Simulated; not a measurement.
# C5H2ClFOS at 3 levels of theory: results, times and hardware

C5H2ClFOS (SMILES O=C(F)c1sccc1Cl) has 11 atoms, and is taken here as neutral and with spin multiplicity 1. A run at the CCSD(T)/def2-SVP level (144 basis functions) needed 40 s, on 4 threads of an Arm Neoverse V1. Every run below took under a minute.

Neighbour distances include: C–Cl 1.72 Å, C–S 1.72 to 1.75 Å, C–F 1.37 Å, C–O 1.20 Å. Single points, computed with an electronic-structure code. Each run used 4 threads of an Arm Neoverse V1.

| Method | Basis | Energy (hartree) | Correlation energy (hartree) | Wall time | Notes |
| --- | --- | --- | --- | --- | --- |
| MP2 | def2-TZVPP (329 functions) | −1223.60464 | −1.61830 | 12 s | 17 frozen orbitals |
| CCSD(T) | def2-SVP (144 functions) | −1222.61912 | −1.36149 | 40 s | 17 frozen orbitals |

No ratio is drawn from the two times, since the runs differ in settings.

Another geometry was used too. Neighbour distances include: C–Cl 1.70 Å, C–S 1.71 to 1.74 Å, C–F 1.36 Å, C–O 1.19 Å. Single point, run with an electronic-structure code. Settings: def2-SVP (144 functions); no search from other starts. r²SCAN-D4 took 2.1 s on 4 threads of an Arm Neoverse V1. Result: energy −1224.41520 hartree.

The CCSD(T)/def2-SVP run was launched with `dft run input.yaml --threads 4 --pin off --max-ram 7830MiB --events-out events.jsonl --progress --plain --runs-dir runs`.

Each time is the wall time of a single run on a shared host, where other jobs can slow it. The program was a development build of December 2026, and later builds may differ in speed. Unless noted, its times include a search for a lower state from other starts. Results belong to these settings; their convergence is not shown here.
